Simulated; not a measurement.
# C4H8BrCl at 3 levels of theory: results, times and hardware

C4H8BrCl (SMILES CC(Cl)C(C)Br) has 14 atoms, and is taken here as neutral and with spin multiplicity 1. A run at the CCSD(T)/def2-SVP level (146 basis functions) took 29 s, on 4 threads of an Arm Neoverse V2. Every run below took under a minute.

Neighbour distances: C–Br 1.97 Å, C–Cl 1.81 Å, C–C 1.51 to 1.53 Å, C–H 1.10 Å. Single points, computed with an electronic-structure code. Each run used 4 threads of an Arm Neoverse V2.

| Method | Basis | Energy (hartree) | Correlation energy (hartree) | Wall time | Notes |
| --- | --- | --- | --- | --- | --- |
| MP2 | def2-TZVPP (326 functions) | −3189.29452 | −1.17116 | 8.1 s | 18 frozen orbitals |
| CCSD(T) | def2-SVP (146 functions) | −3188.51204 | −1.03337 | 29 s | 18 frozen orbitals |

No ratio is drawn from the two times, since the runs differ in settings.

Another geometry was used too. Neighbour distances: C–Br 1.97 Å, C–Cl 1.80 Å, C–C 1.52 Å, C–H 1.09 Å. Single point, run with an electronic-structure code. Settings: def2-SVP (146 functions); no search from other starts. r²SCAN-D4 took 1.9 s on 4 threads of an Arm Neoverse V2. Result: energy −3190.90615 hartree.

The CCSD(T)/def2-SVP run was launched with `dft run input.yaml --threads 4 --pin off --max-ram 7830MiB --events-out events.jsonl --progress --plain --runs-dir runs`.

Times are wall-clock times, each measured once on a host shared with other jobs, which makes it rough. The times of the program are those of a development build of December 2026. Unless noted, its times include a search for a lower state from other starts. The results hold for the settings shown, and need not be converged.
